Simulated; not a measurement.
# The cost of calculations on C4H7BrGe

C4H7BrGe (SMILES BrC1=C[CH2][GeH2][CH2]1) has 13 atoms, and is taken here as neutral and with spin multiplicity 1. A run at the CCSD(T)/def2-SVP level (155 basis functions) finished in 56 s, on 4 threads of an Arm Neoverse V1. Every run below took under a minute.

Neighbour distances include: C–Br 1.92 Å, Ge–C 1.99 Å, C–C 1.35 to 1.51 Å, Ge–H 1.55 Å. Single points, run with an electronic-structure code. Each one ran with 4 threads of an Arm Neoverse V1.
- MP2 (def2-TZVPP, 318 functions; 22 frozen orbitals): 13 s; energy −4804.55789 hartree, correlation energy −1.19645 hartree
- CCSD(T) (def2-SVP, 155 functions; 22 frozen orbitals): 56 s; energy −4803.69330 hartree, correlation energy −1.08140 hartree

No ratio is drawn from the two times, since the runs differ in settings.

Another geometry was used too. Neighbour distances include: C–Br 1.92 Å, Ge–C 1.99 Å, C–C 1.32 to 1.50 Å, Ge–H 1.50 Å. Single point, computed with an electronic-structure code. Settings: def2-SVP (155 functions); no search from other starts. r²SCAN-D4 took 2.6 s on 4 threads of an Arm Neoverse V1. Result: energy −4806.98409 hartree.

The CCSD(T)/def2-SVP run was launched with `dft run input.yaml --threads 4 --pin off --max-ram 7830MiB --events-out events.jsonl --progress --plain --runs-dir runs`.

Each time is the wall time of a single run on a shared host, where other jobs can slow it. The program was a development build of December 2026, and later builds may differ in speed. Unless noted, its times include a search for a lower state from other starts. Results belong to these settings; their convergence is not shown here.
